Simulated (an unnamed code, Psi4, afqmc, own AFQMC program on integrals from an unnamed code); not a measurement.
The cost of calculations on AsH3

AsH3 has 4 atoms, and is taken here as neutral and with spin multiplicity 1. A run at the CCSD(T)/def2-QZVPP level (179 basis functions) finished in 8.5 s in the unnamed code, on 1 thread of an Intel Xeon 6975P-C (Granite Rapids).

Neighbour distances: As–H 1.52 Å. The geometry need not be a minimum. Single points, run with the unnamed code.

Method          Basis                       Energy (hartree)  Correlation energy (hartree)  HOMO–LUMO gap (eV)  Dipole (D)  Wall time  Hardware                                       Notes
BLYP            6-31G (35 functions)        −2237.32326       –                             –                   –           0.57 s     1 thread, Arm Neoverse V1
PBE             6-31G (35 functions)        −2236.93834       –                             6.56                –           0.60 s     1 thread, Arm Neoverse V1
r²SCAN          6-31G (35 functions)        −2237.26095       –                             –                   –           1.2 s      1 thread, Arm Neoverse V1
HF              def2-mTZVP (45 functions)   −2235.92015       –                             14.16               0.33        0.39 s     1 thread, Arm Neoverse V1                      also forces
B3LYP           6-31G (35 functions)        −2237.33428       –                             –                   –           0.59 s     1 thread, Arm Neoverse V1
PBE0            6-31G (35 functions)        −2237.01001       –                             8.55                –           0.57 s     1 thread, Arm Neoverse V1
ωB97M-V         6-31G (35 functions)        −2237.14448       –                             12.60               –           2.3 s      1 thread, Arm Neoverse V1
B2PLYP          6-31G (35 functions)        −2236.83794       –                             –                   –           0.77 s     1 thread, Arm Neoverse V1                      14 frozen orbitals
MP2             6-31G (35 functions)        −2235.82197       −0.26537                      –                   –           0.21 s     1 thread, Arm Neoverse V1                      no frozen orbitals; no search from other starts; density fitting; also forces
RPA@PBE         6-31G (35 functions)        −2235.68652       −0.14199                      –                   –           0.75 s     1 thread, Arm Neoverse V1                      14 frozen orbitals
MRCISD+Q(2,2)   6-31G (35 functions)        −2235.64433       –                             –                   –           0.72 s     1 thread, Arm Neoverse V1                      frozen core
SC-NEVPT2(2,2)  6-31G (35 functions)        −2235.62492       –                             –                   –           0.69 s     1 thread, Arm Neoverse V1                      frozen core
CCSD(T)         6-31G (35 functions)        −2235.64362       −0.08692                      –                   –           0.45 s     1 thread, Arm Neoverse V1                      14 frozen orbitals
CCSD(T)         def2-QZVPP (179 functions)  −2236.17672       −0.19979                      –                   –           8.5 s      1 thread, Intel Xeon 6975P-C (Granite Rapids)  14 frozen orbitals
BCCD(T)         6-31G (35 functions)        −2235.64362       −0.08692                      –                   –           0.60 s     1 thread, Arm Neoverse V1                      14 frozen orbitals
CCSDT           6-31G (35 functions)        −2235.64383       −0.08712                      –                   –           0.45 s     1 thread, Intel Xeon 6975P-C (Granite Rapids)  14 frozen orbitals; no search from other starts
CCSDT(Q)        6-31G (35 functions)        −2235.64387       −0.08716                      –                   –           1.1 s      1 thread, Arm Neoverse V1                      14 frozen orbitals
CCSDTQ          6-31G (35 functions)        −2235.64388       −0.08717                      –                   –           6.0 s      1 thread, Arm Neoverse V1                      14 frozen orbitals
full CI         6-31G (35 functions)        −2235.64388       –                             –                   –           51 s       1 thread, Arm Neoverse V1                      14 frozen orbitals

At the same numerical settings on the same kind of machine, ωB97M-V/6-31G took about 2.0 times as long as r²SCAN/6-31G, CCSDTQ/6-31G about 5.2 times and full CI/6-31G about 44 times. No ratio to r²SCAN/6-31G is drawn for some of the others, because of different hardware or settings or a very short run. CCSDTQ/6-31G lies 0.26 millihartree below CCSD(T)/6-31G.

Neighbour distances at the start: As–H 1.52 Å. Geometry optimisations, computed with the unnamed code.

Method     Basis                      Energy (hartree)  Correlation energy (hartree)  Dipole (D)  Wall time  Hardware                                                 Notes
PBE-D4     def2-TZVPP (90 functions)  −2237.31878       –                             0.24        4.7 s      2 threads, Intel Xeon at 2.7 GHz
r²SCAN-D4  def2-TZVPP (90 functions)  −2237.65025       –                             0.37        5.9 s      2 threads, Intel Xeon at 2.7 GHz
B3LYP-D4   def2-TZVPP (90 functions)  −2237.71322       –                             0.23        4.9 s      2 threads, Intel Xeon at 2.7 GHz
B2PLYP     def2-TZVPP (90 functions)  −2237.28403       –                             –           14 s       2 threads, Intel Xeon at 2.7 GHz                         9 frozen orbitals
MP2        def2-TZVPP (90 functions)  −2236.21836       −0.28698                      –           17 s       1 thread, Intel Xeon at 2.7 GHz                          9 frozen orbitals
CCSD(T)    cc-pV(T+d)Z                −2236.23740       −0.26371                      –           1.7 min    2 threads, Intel Xeon at 2.5 GHz (Skylake/Cascade Lake)  9 frozen orbitals

No ratio to PBE-D4/def2-TZVPP is drawn for the higher levels, because of different hardware or settings or possibly different numbers of steps.

Neighbour distances: As–H 1.52 Å. Single point, computed with afqmc (an in-house AFQMC program). Settings: def2-TZVP (66 functions); 8 correlated electrons; integrals made beforehand. AFQMC/HF (phaseless, with the HF trial state; statistical error 0.50 millihartree) result: energy −2236.11484 hartree.

Neighbour distances: As–H 1.52 Å. Single points, run with Psi4 1.11. Settings: cc-pVTZ (85 functions).

Method   Energy (hartree)  Correlation energy (hartree)  HOMO–LUMO gap (eV)  Dipole (D)  Notes
PBE      −2237.35814       –                             6.44                0.35        also forces
r²SCAN   −2237.69095       –                             7.03                0.40        also forces
HF       −2235.97339       –                             13.96               0.35
ωB97M-V  −2237.56319       –                             12.44               0.29
B2PLYP   −2237.30923       –                             –                   –           9 frozen orbitals; density fitting for correlation
MP2      −2236.20510       −0.23171                      –                   –           9 frozen orbitals
MP3      −2236.22237       −0.24898                      –                   –           9 frozen orbitals
CCSD     −2236.22813       −0.25475                      –                   –           9 frozen orbitals

MP2 gives 91 % of the correlation energy of CCSD.

The CCSD(T)/def2-QZVPP run was launched with:
    dft run in.yaml --threads 1 --pin off --events-out ev --progress --plain --max-ram 2393MiB

Times are wall-clock times, each measured once on a shared host, where other jobs can slow it. The unnamed code was a development build of December 2026, and later builds may differ in speed. Unless noted, its times include a search for a lower state from other starts. Results belong to these settings; their convergence is not shown here.
